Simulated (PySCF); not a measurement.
# How long does PBE0 take for C5H12GeO2?

C5H12GeO2 (SMILES CCC1C[O][GeH]([CH3])[O]1) has 20 atoms, and is taken here as neutral and with spin multiplicity 1. An NMR calculation at the PBE0/pcSseg-1 level (220 basis functions) took 42 s in PySCF, on 1 thread of an Intel Xeon 6975P-C (Granite Rapids). Every run below took under a minute.

Neighbour distances include: Ge–O 1.79 Å, Ge–C 1.93 Å, C–O 1.41 to 1.42 Å, C–C 1.52 to 1.54 Å. NMR calculations, computed with PySCF 2.14.0 (with in-house routines). Settings: pcSseg-1 (220 functions); density fitting. Each run used 1 thread of an Intel Xeon 6975P-C (Granite Rapids).
- KT3: 43 s; mean C shielding 143.6 ppm, mean H shielding 29.33 ppm, HOMO–LUMO gap 5.92 eV
- PBE0 (also field gradients and fields on a grid): 42 s; mean C shielding 146.4 ppm, mean H shielding 29.30 ppm, HOMO–LUMO gap 8.31 eV

No cost ratio is given, since the runs differ in settings.

Each time is the wall time of a single run on a host shared with other jobs, which makes it rough. The results hold for the settings shown, and need not be converged.
